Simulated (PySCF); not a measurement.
# Timings for C9H20: KT2 and B3LYP

C9H20 (SMILES CCCC(C)(C)CCC) has 29 atoms, and is taken here as neutral and with spin multiplicity 1. A run at the B3LYP/6-31G* level (166 basis functions) needed 39 s in PySCF, on 1 thread of an AMD EPYC.

Neighbour distances: C–C 1.52 to 1.54 Å, C–H 1.09 Å. Single point, run with PySCF 2.14.0 (with in-house routines). Settings: 6-31G* (166 functions); density fitting. B3LYP took 39 s on 1 thread of an AMD EPYC. Result: energy −355.00860 hartree, HOMO–LUMO gap 10.18 eV, dipole 0.12 D.

The geometry is the same as above. NMR calculation, run with PySCF 2.14.0 (with in-house routines). Settings: 6-31G* (166 functions); density fitting. KT2 took 2.3 min on 1 thread of an AMD EPYC. Result: mean C shielding 166.4 ppm, mean H shielding 31.11 ppm, HOMO–LUMO gap 8.27 eV.

Times are wall-clock times, each measured once on a shared host, where other jobs can slow it. The results hold for the settings shown, and need not be converged.
